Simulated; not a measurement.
NiSi23O48: results and run times by method

The system is a supercell of composition NiSi23O48 with a charge of −2 per cell. A run at the HSE06 level (72 atoms, 1×1×1 shifted k mesh) finished in 25 s, on one NVIDIA GB200 GPU and 8 threads of an Arm Neoverse V2. Every run below took under a minute.

Cell: 72 atoms, edges of 9.902, 9.902 and 10.886 Å, angles of 90°, 90° and 120°, 12.84 Å³ per atom. Single point with forces, populations and analysis of states, run with an electronic-structure code. Settings: plane waves to 420 eV with PAW; a 1×1×1 shifted k mesh; spin-polarised; symmetry off. HSE06 took 25 s on one NVIDIA GB200 GPU and 8 threads of an Arm Neoverse V2. Result: gap 5.01 eV, largest force 0.867 eV/Å, net moment 2.00 μB.

The forces show that the atoms are well away from equilibrium.

Starting cell: 72 atoms, edges of 9.902, 9.902 and 10.886 Å, angles of 90°, 90° and 120°, 12.84 Å³ per atom. Its atoms' positions may differ from those above. Relaxation of the atoms, computed with an electronic-structure code. Further output: populations. Settings: plane waves to 420 eV with PAW; a 1×1×1 shifted k mesh; spin-polarised; symmetry off. PBEsol took 19 s on one NVIDIA GB200 GPU and 8 threads of an Arm Neoverse V2. Result: gap 0.63 eV, net moment 2.00 μB.

The HSE06 run was launched with:
    dft run in.yaml --threads 8 --pin off --max-ram 118750MiB --runs-dir r --events-out ev --progress --plain --backend cuda --devices 0, --max-vram 170GiB

Each time is the wall time of a single run on a host shared with other jobs, which makes it rough. Other jobs may have used the GPU too. The program was a development build of December 2026, and later builds may differ in speed. With spin, its times can include a search for a lower state. Gaps lie between the cell's highest filled and lowest empty level on the k mesh. The 1×1×1 mesh is coarse, and a denser one would cost more. The results hold for the settings shown, and need not be converged.
